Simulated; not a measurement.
# Na5 at 10 levels of theory: results, times and hardware

Na5 has 5 atoms, and is taken here with a charge of −1 and with spin multiplicity 5, which need not be its ground state. A run at the RPA@PBE/def2-TZVPD level (175 basis functions) took 8.0 s, on 4 threads of an Arm Neoverse V1, building on an earlier run.

Neighbour distances: Na–Na 3.71 to 3.89 Å. Single points, computed with an electronic-structure code. Settings: def2-TZVPD (175 functions); unrestricted; no search from other starts; started from an earlier run. Hardware for each run: 4 threads of an Arm Neoverse V1.

| Method | Energy (hartree) | Correlation energy (hartree) | Wall time | Notes |
| --- | --- | --- | --- | --- |
| LDA | −807.24287 | – | 2.2 s |  |
| PBE | −810.89725 | – | 3.9 s |  |
| B97M-V | −811.27086 | – | 28 s |  |
| r²SCAN | −811.31260 | – | 13 s |  |
| HF | −809.28470 | – | 11 s |  |
| CAM-B3LYP | −811.40213 | – | 15 s |  |
| PBE0 | −810.96464 | – | 7.5 s |  |
| B2PLYP | −811.10601 | – | 12 s | 5 frozen orbitals |
| MP2 | −810.13559 | −0.85086 | 9.5 s | 5 frozen orbitals |
| RPA@PBE | −810.61197 | −1.36022 | 8.0 s | 5 frozen orbitals |

No ratio to PBE is drawn for the higher levels, because of a start from an earlier run. The highest filled level lies above zero in at least one run, where the extra charge is then held only by the finite basis. ⟨S²⟩ of the unrestricted determinant reaches 6.30, against 6.00 for a pure spin state.

The RPA@PBE run was launched with `dft run in.yaml --threads 4 --pin off --events-out ev --progress --plain --max-ram 3916MiB`.

Times are wall-clock times, each measured once on a host shared with other jobs, which makes it rough. The times of the program are those of a development build of December 2026. Results belong to these settings; their convergence is not shown here.
